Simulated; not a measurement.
# HfHCl2: results and run times by method

HfHCl2 has 4 atoms, and is taken here with a charge of +1 and with spin multiplicity 1. A run at the CCSDT(Q)/def2-SVP level (73 basis functions) took 16 s, on one NVIDIA H100 GPU and 2 threads of an AMD EPYC 7R13 (Zen 3). Every run below took under a minute.

Neighbour distances: Hf–Cl 2.33 Å, Hf–H 1.85 Å. Single points, computed with an electronic-structure code. Settings: def2-SVP (73 functions); core potential.

| Method | Energy (hartree) | Correlation energy (hartree) | HOMO–LUMO gap (eV) | Wall time | Hardware | Notes |
| --- | --- | --- | --- | --- | --- | --- |
| PBE | −968.17088 | – | 2.38 | 1.3 s | 1 thread, AMD EPYC 7R13 (Zen 3) |  |
| r²SCAN | −968.49308 | – | – | 3.3 s | 1 thread, AMD EPYC 7R13 (Zen 3) | also forces |
| HF | −966.60467 | – | – | 1.0 s | 1 thread, AMD EPYC 7R13 (Zen 3) | unrestricted |
| B3LYP | −968.57496 | – | – | 1.8 s | 1 thread, AMD EPYC 7R13 (Zen 3) |  |
| CAM-B3LYP | −968.50271 | – | – | 2.1 s | 1 thread, AMD EPYC 7R13 (Zen 3) |  |
| ωB97M-V | −968.40270 | – | 8.71 | 9.5 s | 1 thread, AMD EPYC 7R13 (Zen 3) | also forces |
| B2PLYP | −968.06434 | – | – | 3.0 s | 1 thread, AMD EPYC 7R13 (Zen 3) | 14 frozen orbitals |
| RPA@PBE | −967.14775 | −0.58836 | – | 2.8 s | 1 thread, AMD EPYC 7R13 (Zen 3) | 14 frozen orbitals |
| CCSD(T) | −966.98960 | −0.38493 | – | 6.0 s | 1 thread, AMD EPYC 7R13 (Zen 3) | 14 frozen orbitals; also forces |
| CCSDT(Q) | −966.99126 | −0.38659 | – | 16 s | 1 × NVIDIA H100 + 2 threads, AMD EPYC 7R13 (Zen 3) | 14 frozen orbitals |

At the same numerical settings on the same kind of machine, B3LYP took about 1.4 times as long as PBE, B2PLYP about 2.3 times and RPA@PBE about 2.2 times. No ratio to PBE is drawn for some of the others, since the runs differ in hardware or settings. CCSDT(Q) lies 1.66 millihartree below CCSD(T).

The CCSDT(Q) run was launched with `dft run in.yaml --threads 2 --pin off --events-out ev --progress --plain --max-ram 24576MiB --backend cuda --devices 0, --max-vram 18GiB`.

Times are wall-clock times, each measured once on a host shared with other jobs, which makes it rough. Other jobs may have used the GPU too. The program was a development build of December 2026, and later builds may differ in speed. Unless noted, its times include a search for a lower state from other starts. Results belong to these settings; their convergence is not shown here.
